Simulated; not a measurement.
# CH4MoO3S at 2 levels of theory: results, times and hardware

CH4MoO3S has 10 atoms, and is taken here as neutral and with spin multiplicity 1. A run at the r²SCAN-D4/def2-SVP level (125 basis functions) needed 1.8 s, on 2 threads of an Intel Xeon 6975P-C (Granite Rapids). Every run below took under ten seconds.

Neighbour distances include: Mo–S 2.35 Å, Mo–O 1.64 to 1.73 Å, C–O 1.39 Å, S–H 1.34 Å. Single points, computed with an electronic-structure code. Hardware for each run: 2 threads of an Intel Xeon 6975P-C (Granite Rapids).

| Method | Basis | Energy (hartree) | HOMO–LUMO gap (eV) | Wall time | Notes |
| --- | --- | --- | --- | --- | --- |
| r²SCAN-D4 | def2-SVP (125 functions) | −732.26620 | 3.80 | 1.8 s | no search from other starts; core potential |
| HF | STO-3G (60 functions) | −4590.55245 | – | 0.52 s |  |

No cost ratio is given, since the runs differ in settings.

The r²SCAN-D4/def2-SVP run was launched with `dft run input.yaml --threads 2 --pin off --max-ram 5220MiB --events-out events.jsonl --progress --plain --runs-dir runs`.

Each time is the wall time of a single run on a shared host, where other jobs can slow it. The times of the program are those of a development build of December 2026. Unless noted, its times include a search for a lower state from other starts. The results hold for the settings shown, and need not be converged.
